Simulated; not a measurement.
# ZnCAs2: results and run times by method

The system is a crystal of composition ZnCAs2. A run at the HSE06 level (4 atoms, 6×6×6 k mesh) needed 2.1 min, on 2 threads of an Arm Neoverse V1. Every run below took under five minutes.

Cell: 4 atoms, space group R3m, edges of 6.474 Å, angles of 32.6°, 17.47 Å³ per atom. Single points with forces and stress, computed with an electronic-structure code. Settings: no spin polarisation.
- PBE (plane waves to 420 eV with PAW; 8×8×8 mesh; also bands on a path and fields on a grid): 12 s on 2 threads of an Arm Neoverse V1; no gap, pressure 2.6 GPa, largest force 0.167 eV/Å
- r²SCAN (plane waves to 500 eV with PAW; 6×6×6 mesh; also fields on a grid): 11 s on 4 threads of an Arm Neoverse N1; no gap, pressure −0.2 GPa, largest force 0.114 eV/Å
- HSE06 (plane waves to 420 eV with PAW; 6×6×6 mesh): 2.1 min on 2 threads of an Arm Neoverse V1; no gap, pressure −0.1 GPa, largest force 0.305 eV/Å

No ratio to PBE is drawn for r²SCAN or HSE06, since the runs differ in hardware or settings.

Starting cell: 8 atoms, space group R3m, edges of 12.274 Å, angles of 16.9°, 17.03 Å³ per atom. Relaxation of cell and atoms, run with an electronic-structure code. Settings: plane waves to 500 eV with PAW; an 8×8×8 k mesh; no spin polarisation. r²SCAN+rVV10 took 2.9 min on 4 threads of an Intel Xeon at 2.7 GHz. Result: relaxed volume 17.15 Å³/atom, no gap.

The HSE06 run was launched with `dft run input.yaml --threads 2 --pin off --max-ram 2211MiB --backend cpu --events-out ev --progress --plain --runs-dir out`.

Each time is the wall time of a single run on a host shared with other jobs, which makes it rough. The times of the program are those of a development build of December 2026. Results belong to these settings; their convergence is not shown here.
